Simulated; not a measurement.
What PBE and HSE06 cost for TaAl14N16

The system is a supercell of composition TaAl14N16 with a charge of −1 per cell. A run at the HSE06 level (31 atoms, 1×1×1 shifted k mesh) needed 16 s, on 8 threads of an Arm Neoverse V1. Every run below took under a minute.

Cell: 31 atoms, edges of 6.260, 6.260 and 10.035 Å, angles of 90°, 90° and 120°, 10.98 Å³ per atom. Single points with forces, run with an electronic-structure code. Settings: no spin polarisation. Hardware for each run: 8 threads of an Arm Neoverse V1.

Method  Basis                         k mesh         Gap (eV)  Largest force (eV/Å)  Wall time
LDA     PAW (an earlier set), 420 eV  1×1×1 shifted  1.48      0.267                 1.4 s
PBE     PAW (an earlier set), 420 eV  2×2×2 shifted  1.41      0.447                 3.3 s
r²SCAN  PAW (an earlier set), 500 eV  1×1×1 shifted  1.85      0.264                 3.0 s
HSE06   PAW (an earlier set), 420 eV  1×1×1 shifted  2.78      0.465                 16 s

On like hardware and at like settings, HSE06 took about 11 times as long as LDA. No ratio to LDA is drawn for r²SCAN, since the runs differ in settings. The gap is 1.30 eV wider with HSE06 than with LDA.

The HSE06 run was launched with:
    dft run input.yaml --threads 8 --pin off --max-ram 18841MiB --backend cpu --events-out ev --progress --plain --runs-dir out

Each time is the wall time of a single run on a shared host, where other jobs can slow it. The times of the program are those of a development build of December 2026. Gaps lie between the cell's highest filled and lowest empty level on the k mesh. The 1×1×1 mesh is coarse, and a denser one would cost more. The results hold for the settings shown, and need not be converged.
